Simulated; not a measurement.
Timings for Be3P2: PBE and r²SCAN

The system is a crystal of composition Be3P2. A relaxation of cell and atoms at the r²SCAN level (10 atoms, 6×6×6 k mesh) took 83 s, on 1 thread of a virtual AMD Turin (Zen 5). Every run below took under five minutes.

Starting cell: 10 atoms, space group R-3c, edges of 5.945 Å, angles of 55.3°, 13.23 Å³ per atom. Relaxations of cell and atoms, computed with an electronic-structure code. Settings: a 6×6×6 k mesh; no spin polarisation.

Method  Basis        Relaxed volume (Å³/atom)  Gap (eV)  Wall time  Hardware
PBE     PAW, 420 eV  12.47                     none      46 s       1 thread, Arm Neoverse V2
r²SCAN  PAW, 500 eV  12.61                     none      83 s       1 thread, virtual AMD Turin (Zen 5)

No ratio is drawn from the two times, since the runs differ in hardware and settings.

The r²SCAN run was launched with:
    dft run input.yaml --threads 1 --pin off --max-ram 3072MiB --backend cpu --events-out ev --progress --plain --runs-dir out

Each time is the wall time of a single run on a host shared with other jobs, which makes it rough. The program was a development build of December 2026, and later builds may differ in speed. Results belong to these settings; their convergence is not shown here.
